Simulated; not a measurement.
# How long does r²SCAN take for CH2GaMgSi?

CH2GaMgSi (SMILES [H].[Mg][Si][CH][Ga]) has 6 atoms, and is taken here as neutral and with spin multiplicity 2. A run at the r²SCAN-D4/def2-SVP level (92 basis functions) took 5.1 s, on 2 threads of an Arm Neoverse V1.

Neighbour distances: Ga–C 2.18 Å, Mg–Si 2.54 Å, Si–C 1.76 Å, C–H 1.09 Å. No bond of normal length joins CHGaMgSi and H, which come within 2.26 Å. Single points, computed with an electronic-structure code. Settings: unrestricted. Each run used 2 threads of an Arm Neoverse V1.
- r²SCAN-D4 (def2-SVP, 92 functions; no search from other starts): 5.1 s; energy −2453.08503 hartree
- HF (STO-3G, 43 functions): 11 s; energy −2422.04487 hartree

No ratio is drawn from the two times, since the runs differ in settings. ⟨S²⟩ of the unrestricted determinant reaches 2.68, against 0.75 for a pure spin state.

The r²SCAN-D4/def2-SVP run was launched with `dft run input.yaml --threads 2 --pin off --max-ram 4350MiB --events-out events.jsonl --progress --plain --runs-dir runs`.

Times are wall-clock times, each measured once on a host shared with other jobs, which makes it rough. The times of the program are those of a development build of December 2026. Unless noted, its times include a search for a lower state from other starts. Results belong to these settings; their convergence is not shown here.
